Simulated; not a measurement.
# How long does r²SCAN take for In2Al?

The system is a crystal of composition In2Al. A run at the r²SCAN level (6 atoms, 6×6×8 k mesh) finished in 2.1 min, on 1 thread of an Intel Xeon 6975P-C (Granite Rapids). Every run below took under five minutes.

Cell: 6 atoms, space group C2/c, edges of 5.914, 5.914 and 5.406 Å, angles of 118.4°, 118.4° and 76.7°, 24.37 Å³ per atom. Single points with forces, stress, bands on a path, DOS, Bader charges, populations and fields on a grid, run with an electronic-structure code. Settings: a 6×6×8 k mesh; no spin polarisation. Each one ran with 1 thread of an Intel Xeon 6975P-C (Granite Rapids).
- PBE (plane waves to 420 eV with PAW): 96 s; no gap, pressure 0.0 GPa, largest force 0.002 eV/Å
- r²SCAN (plane waves to 500 eV with PAW): 2.1 min; no gap, pressure −1.7 GPa, largest force 0.009 eV/Å

No cost ratio is given, since the runs differ in settings.

The r²SCAN run was launched with `dft run input.yaml --threads 1 --pin off --max-ram 2560MiB --backend cpu --events-out ev --progress --plain --runs-dir out`.

Times are wall-clock times, each measured once on a host shared with other jobs, which makes it rough. The program was a development build of December 2026, and later builds may differ in speed. The results hold for the settings shown, and need not be converged.
